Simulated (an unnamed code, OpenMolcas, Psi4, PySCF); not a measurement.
# The cost of calculations on KHO

KHO has 3 atoms, and is taken here with a charge of −1 and with spin multiplicity 2. A run at the CCSD(T)/def2-TZVPPD level (93 basis functions) took 54 s in the unnamed code, on 1 thread of an Arm Neoverse N1.

Neighbour distances: K–O 2.21 Å, O–H 0.95 Å. Single points, computed with the unnamed code. Settings: unrestricted.

| Method | Basis | Energy (hartree) | Correlation energy (hartree) | Wall time | Hardware | Notes |
| --- | --- | --- | --- | --- | --- | --- |
| BLYP | def2-TZVPPD (93 functions) | −675.80075 | – | 51 s | 1 thread, Arm Neoverse N1 |  |
| PBE | def2-TZVPPD (93 functions) | −675.51805 | – | 54 s | 1 thread, Arm Neoverse N1 |  |
| r²SCAN | def2-TZVPPD (93 functions) | −675.73722 | – | 2.2 min | 1 thread, Arm Neoverse N1 |  |
| HF | def2-TZVPPD (93 functions) | −674.64427 | – | 9.6 s | 1 thread, Arm Neoverse N1 |  |
| B3LYP | def2-TZVPPD (93 functions) | −675.83199 | – | 66 s | 1 thread, Arm Neoverse N1 |  |
| PBE0 | def2-TZVPPD (93 functions) | −675.56031 | – | 87 s | 1 thread, Arm Neoverse N1 |  |
| ωB97M-V | def2-TZVPPD (93 functions) | −675.75349 | – | 3.1 min | 1 thread, Arm Neoverse N1 |  |
| B2PLYP | def2-TZVPPD (93 functions) | −675.61630 | – | 26 s | 1 thread, Arm Neoverse N1 | 6 frozen orbitals |
| MP2 | def2-TZVPPD (93 functions) | −675.08110 | −0.43683 | 20 s | 1 thread, Arm Neoverse N1 | 6 frozen orbitals |
| RPA@PBE | def2-TZVPPD (93 functions) | −675.29287 | −0.66783 | 80 s | 1 thread, Arm Neoverse N1 | 6 frozen orbitals |
| CCSD(T) | def2-TZVPPD (93 functions) | −675.10313 | −0.45887 | 54 s | 1 thread, Arm Neoverse N1 | 6 frozen orbitals |
| CCSDT | STO-3G (19 functions) | −667.28762 | −0.05940 | 2.7 s | 1 thread, Arm Neoverse V1 | 6 frozen orbitals |
| CCSDT(Q) | STO-3G (19 functions) | −667.28817 | −0.05995 | 5.1 s | 1 thread, Arm Neoverse V1 | 6 frozen orbitals |
| CCSDTQ | STO-3G (19 functions) | −667.28779 | −0.05957 | 89 s | 1 thread, Arm Neoverse V1 | 6 frozen orbitals |
| full CI | STO-3G (19 functions) | −667.28774 | – | 4.8 s | 1 thread, Arm Neoverse V1 | 6 frozen orbitals |

No ratio to PBE/def2-TZVPPD is drawn for the higher levels, because of different hardware or settings or searches for a lower state. The highest filled level lies above zero in at least one run, where the extra charge is then held only by the finite basis. MP2/def2-TZVPPD gives 95 % of the correlation energy of CCSD(T)/def2-TZVPPD.

The geometry is the same as above. Single points, computed with Psi4 1.11. Settings: unrestricted.

| Method | Basis | Energy (hartree) | Correlation energy (hartree) | Hardware | Notes |
| --- | --- | --- | --- | --- | --- |
| PBE | def2-TZVPPD (93 functions) | −675.51806 | – | 1 thread, Intel Xeon Platinum 8259CL (Cascade Lake) | also forces |
| r²SCAN | def2-TZVPPD (93 functions) | −675.73723 | – | 1 thread, Intel Xeon Platinum 8259CL (Cascade Lake) | also forces |
| HF | def2-TZVPPD (93 functions) | −674.64427 | – | 1 thread, Intel Xeon Platinum 8259CL (Cascade Lake) |  |
| B3LYP | 6-31G* (40 functions) | −675.72184 | – | 1 thread, Intel Xeon Platinum 8259CL (Cascade Lake) | Cartesian functions; also forces |
| B2PLYP | def2-TZVPPD (93 functions) | −675.61631 | – | 1 thread, Intel Xeon Platinum 8259CL (Cascade Lake) | 6 frozen orbitals; density fitting for correlation |
| MP2 | def2-TZVPPD (93 functions) | −675.08110 | −0.43683 | 1 thread, Intel Xeon Platinum 8259CL (Cascade Lake) | 6 frozen orbitals |
| MP3 | def2-TZVPPD (93 functions) | −675.08625 | −0.44198 | 1 thread, Intel Xeon Platinum 8375C (Ice Lake) | 6 frozen orbitals |
| CCSD | def2-TZVPPD (93 functions) | −675.09019 | −0.44593 | 1 thread, Intel Xeon Platinum 8259CL (Cascade Lake) | 6 frozen orbitals |

The highest filled level lies above zero in at least one run, where the extra charge is then held only by the finite basis. MP2/def2-TZVPPD gives 98 % of the correlation energy of CCSD/def2-TZVPPD.

The geometry is the same as above. Single points, run with PySCF 2.14.0. Settings: def2-TZVPPD (93 functions); unrestricted. Each one ran with 1 thread of an Arm Neoverse V1.

| Method | Energy (hartree) | Correlation energy (hartree) | Notes |
| --- | --- | --- | --- |
| PBE | −675.51805 | – |  |
| r²SCAN | −675.73722 | – |  |
| B3LYP | −675.83199 | – |  |
| B2PLYP | −675.61630 | – | 6 frozen orbitals |
| CCSD(T) | −675.10313 | −0.45887 | 6 frozen orbitals |

The highest filled level lies above zero in at least one run, where the extra charge is then held only by the finite basis.

The geometry is the same as above. Single points, computed with OpenMolcas 26.06. Settings: def2-TZVPPD (93 functions); unrestricted. Hardware for each run: 1 thread of an Arm Neoverse V1.

| Method | Energy (hartree) |
| --- | --- |
| PBE | −675.51806 |
| r²SCAN | −675.73721 |
| HF | −674.64427 |
| B3LYP | −675.83200 |

The highest filled level lies above zero in at least one run, where the extra charge is then held only by the finite basis.

The CCSD(T)/def2-TZVPPD (unnamed code) run was launched with `dft run in.yaml --threads 1 --pin off --max-ram 3480MiB --events-out events.jsonl --progress --plain --runs-dir runs`.

Each time is the wall time of a single run on a host shared with other jobs, which makes it rough. The times of the unnamed code are those of a development build of December 2026. Unless noted, its times include a search for a lower state from other starts. Results belong to these settings; their convergence is not shown here.
